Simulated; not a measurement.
# C2H7AlS2 at 12 levels of theory: results, times and hardware

C2H7AlS2 has 12 atoms, and is taken here as neutral and with spin multiplicity 1. A run at the CCSD(T)/def2-TZVPP level (286 basis functions) finished in 4.1 min, on 4 threads of an Arm Neoverse V2. Every run below took under five minutes.

Neighbour distances include: Al–S 2.45 Å, C–S 1.79 to 1.91 Å, Al–C 1.97 Å, C–C 1.51 Å. Single points, run with an electronic-structure code. Each one ran with 4 threads of an Arm Neoverse V2.

| Method | Basis | Energy (hartree) | Correlation energy (hartree) | HOMO–LUMO gap (eV) | Dipole (D) | Wall time | Notes |
| --- | --- | --- | --- | --- | --- | --- | --- |
| LDA | def2-TZVPP (286 functions) | −1114.73174 | – | 4.12 | – | 2.1 s |  |
| BLYP-D4 | def2-TZVPP (286 functions) | −1119.25918 | – | 4.22 | – | 3.3 s |  |
| B97M-V | def2-TZVPP (286 functions) | −1119.03732 | – | 4.76 | – | 16 s |  |
| r²SCAN-D4 | def2-TZVPP (286 functions) | −1119.16067 | – | 4.69 | 1.51 | 8.0 s | also forces |
| HF | aug-cc-pVTZ (403 functions) | −1116.84315 | – | – | 1.58 | 21 s | unrestricted; also forces |
| HSE06-D4 | def2-TZVPP (286 functions) | −1118.78053 | – | 5.51 | – | 6.0 s |  |
| LC-ωPBE | def2-TZVPP (286 functions) | −1118.92565 | – | 10.87 | – | 4.3 s |  |
| PBE0-D4 | def2-TZVPP (286 functions) | −1118.80713 | – | 6.28 | – | 5.5 s |  |
| B2PLYP | def2-TZVPP (286 functions) | −1118.83600 | – | – | – | 10 s | 17 frozen orbitals |
| MP2 | def2-QZVPP (534 functions) | −1117.72058 | −0.85644 | – | – | 39 s | 17 frozen orbitals |
| RPA@PBE | def2-TZVPP (286 functions) | −1118.14150 | −1.37611 | – | – | 8.0 s | 17 frozen orbitals |
| CCSD(T) | def2-TZVPP (286 functions) | −1117.72903 | −0.89828 | – | – | 4.1 min | 17 frozen orbitals |

At the same numerical settings on the same kind of machine, B2PLYP/def2-TZVPP took about 4.7 times as long as LDA/def2-TZVPP, RPA@PBE/def2-TZVPP about 3.8 times and CCSD(T)/def2-TZVPP about 120 times. No ratio to LDA/def2-TZVPP is drawn for r²SCAN-D4/def2-TZVPP or MP2/def2-QZVPP, since the runs differ in settings.

The CCSD(T)/def2-TZVPP run was launched with `dft run in.yaml --threads 4 --pin off --events-out ev --progress --plain --max-ram 10444MiB`.

Each time is the wall time of a single run on a shared host, where other jobs can slow it. The times of the program are those of a development build of December 2026. Unless noted, its times include a search for a lower state from other starts. Results belong to these settings; their convergence is not shown here.
